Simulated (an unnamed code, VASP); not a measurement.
# How long does HSE06 take for Sn13Ge11O48?

The system is a periodic cell of composition Sn13Ge11O48. A run at the HSE06 level (72 atoms, 1×1×1 k mesh) finished in 6.7 min in the unnamed code, on 7 threads of an Arm Neoverse V2.

Cell: 72 atoms, space group P1, edges of 9.250, 9.281 and 9.158 Å, angles of 90°, 10.92 Å³ per atom. Single point with forces, populations and analysis of states, computed with the unnamed code. Settings: plane waves to 420 eV with PAW; a 1×1×1 k mesh; no spin polarisation. HSE06 took 6.7 min on 7 threads of an Arm Neoverse V2. Result: gap 2.88 eV, largest force 0.222 eV/Å.

The cell is the same as above. Single point with forces and stress, computed with VASP 6.6.1. Settings: plane waves to 600 eV with PAW (Ge_d, O, Sn_d); a 1×1×1 shifted k mesh; no spin polarisation; PBEsol. Result: gap 3.87 eV, pressure 0.2 GPa, largest force 0.057 eV/Å.

Each time is the wall time of a single run on a host shared with other jobs, which makes it rough. The times of the unnamed code are those of a development build of December 2026. Gaps are read on the k mesh, which can miss the band edges. The results hold for the settings shown, and need not be converged.
